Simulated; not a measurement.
# HfZrMo4: results and run times by method

The system is a crystal of composition HfZrMo4. A relaxation of cell and atoms at the r²SCAN level (6 atoms, 8×8×8 k mesh) took 2.3 min, on 1 thread of an Arm Neoverse V2. Every run below took under five minutes.

Starting cell: 6 atoms, space group F-43m, edges of 5.358 Å, angles of 60°, 18.13 Å³ per atom. Relaxations of cell and atoms, computed with an electronic-structure code. Settings: an 8×8×8 k mesh; no spin polarisation.
- PBE (plane waves to 420 eV with PAW): 90 s on 1 thread of an Arm Neoverse V1; relaxed volume 18.22 Å³/atom, no gap
- r²SCAN (plane waves to 500 eV with PAW): 2.3 min on 1 thread of an Arm Neoverse V2; relaxed volume 18.07 Å³/atom, no gap

No ratio is drawn from the two times, since the runs differ in hardware and settings.

The r²SCAN run was launched with `dft run input.yaml --threads 1 --pin off --max-ram 2560MiB --backend cpu --events-out ev --progress --plain --runs-dir out`.

Times are wall-clock times, each measured once on a shared host, where other jobs can slow it. The program was a development build of December 2026, and later builds may differ in speed. The results hold for the settings shown, and need not be converged.
